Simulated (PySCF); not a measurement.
# The cost of calculations on C11H17OPS

C11H17OPS (SMILES CC(C)(O)CP(C)(=S)c1ccccc1) has 31 atoms, and is taken here as neutral and with spin multiplicity 1. An NMR calculation at the PBE0/pcSseg-1 level (337 basis functions) needed 2.8 min in PySCF, on 1 thread of an Arm Neoverse V1. Every run below took under five minutes.

Neighbour distances include: P–S 1.97 Å, C–P 1.82 to 1.83 Å, C–O 1.40 Å, C–C 1.39 to 1.55 Å. NMR calculation with field gradients, computed with PySCF 2.14.0 (with in-house routines). Settings: pcSseg-1 (337 functions); density fitting. PBE0 took 2.8 min on 1 thread of an Arm Neoverse V1. Result: mean C shielding 91.2 ppm, mean H shielding 27.86 ppm, HOMO–LUMO gap 5.43 eV.

Another geometry was used too. Neighbour distances include: P–S 1.95 Å, C–P 1.83 to 1.85 Å, C–O 1.41 Å, C–C 1.38 to 1.54 Å. NMR calculation, computed with PySCF 2.14.0 (with in-house routines). Settings: pcSseg-1 (337 functions); density fitting. KT3 took 31 s on 1 thread of an Arm Neoverse V2. Result: mean C shielding 97.2 ppm, mean H shielding 28.31 ppm, HOMO–LUMO gap 3.68 eV.

Times are wall-clock times, each measured once on a shared host, where other jobs can slow it. The results hold for the settings shown, and need not be converged.
